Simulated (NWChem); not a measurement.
# What HF and B2PLYP cost for CHFInNO

CHFInNO (SMILES O=C=[N][InH][F]) has 6 atoms, and is taken here as neutral and with spin multiplicity 1. A run at the B2PLYP/def2-TZVP level (180 basis functions) finished in 2.0 min in NWChem, on 1 thread of an Intel Xeon Platinum 8488C (Sapphire Rapids). Every run below took under five minutes.

Neighbour distances include: In–F 1.94 Å, In–N 2.01 Å, C–O 1.15 Å, C–N 1.20 Å. Single points, run with NWChem 7.3.0. Each one ran with 1 thread of an Intel Xeon Platinum 8488C (Sapphire Rapids).

| Method | Basis | Energy (hartree) | HOMO–LUMO gap (eV) | Dipole (D) | Wall time | Notes |
| --- | --- | --- | --- | --- | --- | --- |
| HF | 3-21G (69 functions) | −5980.52514 | 12.29 | 3.51 | 12 s | also forces |
| B2PLYP | def2-TZVP (180 functions) | −458.44581 | – | – | 2.0 min | 8 frozen orbitals; core potential |

No cost ratio is given, since the runs differ in settings.

The B2PLYP/def2-TZVP run was launched with `nwchem chfinno.nw > chfinno.out`.

Times are wall-clock times, each measured once on a shared host, where other jobs can slow it. The results hold for the settings shown, and need not be converged.
